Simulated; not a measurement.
# The cost of calculations on In32SbO47

The system is a supercell of composition In32SbO47 with a charge of −1 per cell. A relaxation of the atoms at the HSE06 level (80 atoms, 1×1×1 shifted k mesh) finished in 1.7 min, on one NVIDIA GB200 GPU and 8 threads of an Arm Neoverse V2. Every run below took under five minutes.

Starting cell: 80 atoms, edges of 10.161 Å, angles of 90°, 13.12 Å³ per atom. Relaxation of the atoms, run with an electronic-structure code. Further output: populations and analysis of states. Settings: plane waves to 420 eV with PAW; a 1×1×1 shifted k mesh; no spin polarisation; symmetry off. HSE06 took 1.7 min on one NVIDIA GB200 GPU and 8 threads of an Arm Neoverse V2. Result: gap 1.61 eV.

At one k point in this cell, the results of HSE06 may be off.

Starting cell: 80 atoms, edges of 10.161 Å, angles of 90°, 13.12 Å³ per atom. Its atoms' positions may differ from those above. Relaxation of the atoms, computed with an electronic-structure code. Further output: populations. Settings: plane waves to 420 eV with PAW; a 1×1×1 shifted k mesh; no spin polarisation; symmetry off. PBEsol took 10 s on one NVIDIA GB200 GPU and 8 threads of an Arm Neoverse V2. Result: gap 0.84 eV.

The HSE06 run was launched with `dft run in.yaml --threads 8 --pin off --max-ram 118750MiB --runs-dir r --events-out ev --progress --plain --backend cuda --devices 0, --max-vram 170GiB`.

Each time is the wall time of a single run on a shared host, where other jobs can slow it. Other jobs may have used the GPU too. The times of the program are those of a development build of December 2026. Gaps lie between the cell's highest filled and lowest empty level on the k mesh. Results belong to these settings; their convergence is not shown here.
